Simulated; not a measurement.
# GaBH3SCl: results and run times by method

GaBH3SCl has 7 atoms, and is taken here as neutral and with spin multiplicity 1. A run at the r²SCAN-D4/def2-SVP level (97 basis functions) needed 0.82 s, on 2 threads of an Intel Xeon 6975P-C (Granite Rapids). Every run below took under ten seconds.

Neighbour distances: Ga–Cl 2.19 Å, B–S 1.75 Å, S–H 1.34 Å, B–H 1.17 Å. No bond of normal length joins BH3S and GaCl, which come within 2.63 Å. Single points, computed with an electronic-structure code. Hardware for each run: 2 threads of an Intel Xeon 6975P-C (Granite Rapids).

| Method | Basis | Energy (hartree) | Wall time | Notes |
| --- | --- | --- | --- | --- |
| r²SCAN-D4 | def2-SVP (97 functions) | −2809.35365 | 0.82 s | no search from other starts |
| HF | STO-3G (44 functions) | −2774.77953 | 0.64 s |  |

No ratio is drawn from the two times, since the runs differ in settings.

The r²SCAN-D4/def2-SVP run was launched with `dft run input.yaml --threads 2 --pin off --max-ram 4350MiB --events-out events.jsonl --progress --plain --runs-dir runs`.

Each time is the wall time of a single run on a shared host, where other jobs can slow it. The times of the program are those of a development build of December 2026. Unless noted, its times include a search for a lower state from other starts. Results belong to these settings; their convergence is not shown here.
